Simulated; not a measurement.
# What HF and r²SCAN cost for C4H6BClGe

C4H6BClGe (SMILES ClC1=[C]([GeH3])C=CB1) has 13 atoms, and is taken here as neutral and with spin multiplicity 1. A run at the r²SCAN-D4/def2-SVP level (150 basis functions) needed 6.6 s, on 2 threads of an Intel Xeon at 2.5 GHz (Skylake/Cascade Lake). Every run below took under ten seconds.

Neighbour distances include: Ge–C 1.94 Å, C–Cl 1.71 Å, C–C 1.34 to 1.49 Å, B–C 1.56 to 1.58 Å. Single points, run with an electronic-structure code. Each one ran with 2 threads of an Intel Xeon at 2.5 GHz (Skylake/Cascade Lake).
- r²SCAN-D4 (def2-SVP, 150 functions; no search from other starts): 6.6 s; energy −2717.32733 hartree, HOMO–LUMO gap 1.54 eV
- HF (STO-3G, 58 functions): 1.4 s; energy −2683.77386 hartree

No ratio is drawn from the two times, since the runs differ in settings.

The r²SCAN-D4/def2-SVP run was launched with `dft run input.yaml --threads 2 --pin off --max-ram 5220MiB --events-out events.jsonl --progress --plain --runs-dir runs`.

Times are wall-clock times, each measured once on a shared host, where other jobs can slow it. The program was a development build of December 2026, and later builds may differ in speed. Unless noted, its times include a search for a lower state from other starts. Results belong to these settings; their convergence is not shown here.
